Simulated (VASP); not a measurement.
# What PBE and r²SCAN cost for Be3CdTe4

The system is a crystal of composition Be3CdTe4. A run at the r²SCAN level (16 atoms, 4×4×4 k mesh) took 20 min in VASP, with 8 MPI ranks on an Intel Xeon Platinum 8375C (Ice Lake).

Cell: 16 atoms, space group Pmn2_1, edges of 8.327, 7.183 and 6.852 Å, angles of 90°, 25.62 Å³ per atom. Single points with forces and stress, computed with VASP 6.6.1. Settings: plane waves to 520 eV with PAW (Be, Cd, Te); no spin polarisation.

| Method | k mesh | Gap (eV) | Pressure (GPa) | Largest force (eV/Å) | Wall time | Hardware |
| --- | --- | --- | --- | --- | --- | --- |
| PBE | 2×3×3 | 1.96 | 0.1 | 0.039 | 70 s | 1 MPI rank, AMD EPYC 7R43 (Zen 3) |
| r²SCAN | 4×4×4 | 2.15 | −0.4 | 0.107 | 20 min | 8 MPI ranks, Intel Xeon Platinum 8375C (Ice Lake) |

No ratio is drawn from the two times, since the runs differ in hardware and settings.

The r²SCAN run was launched with `mpirun -np 8 vasp_std > vasp.out`.

Times are wall-clock times, each measured once on a host shared with other jobs, which makes it rough. Gaps are read on the k mesh, which can miss the band edges. Results belong to these settings; their convergence is not shown here.
